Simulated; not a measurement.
How long does CCSD(T) take for Na5O3?

Na5O3 has 8 atoms, and is taken here as neutral and with spin multiplicity 2. A run at the CCSD(T)/def2-SVP level (117 basis functions) needed 3.4 min, on 4 threads of an Arm Neoverse V1, building on an earlier run. Every run below took under five minutes.

Neighbour distances: Na–Na 2.94 to 3.82 Å, Na–O 2.01 to 2.15 Å. Single points, computed with an electronic-structure code. Settings: unrestricted; no search from other starts; started from an earlier run. Each run used 4 threads of an Arm Neoverse V1.

Method     Basis                      Energy (hartree)  Correlation energy (hartree)  Dipole (D)  Wall time  Notes
PBE-D4     def2-TZVP (253 functions)  −1036.51831       –                             4.49        8.5 s      also forces
r²SCAN-D4  def2-TZVP (253 functions)  −1037.06255       –                             –           18 s
HF         def2-TZVP (253 functions)  −1033.97155       –                             –           24 s
PBE0-D4    def2-TZVP (253 functions)  −1036.54795       –                             –           18 s
B2PLYP     def2-TZVP (253 functions)  −1036.83527       –                             –           47 s       8 frozen orbitals
MP2        def2-TZVP (253 functions)  −1035.59627       −1.62465                      –           19 s       8 frozen orbitals
CCSD(T)    def2-SVP (117 functions)   −1034.06912       −0.66252                      –           3.4 min    8 frozen orbitals

No ratio to PBE-D4/def2-TZVP is drawn for the higher levels, since the runs differ in settings.

The CCSD(T)/def2-SVP run was launched with:
    dft run in.yaml --threads 4 --pin off --events-out ev --progress --plain --max-ram 4787MiB

Times are wall-clock times, each measured once on a host shared with other jobs, which makes it rough. The program was a development build of December 2026, and later builds may differ in speed. The results hold for the settings shown, and need not be converged.
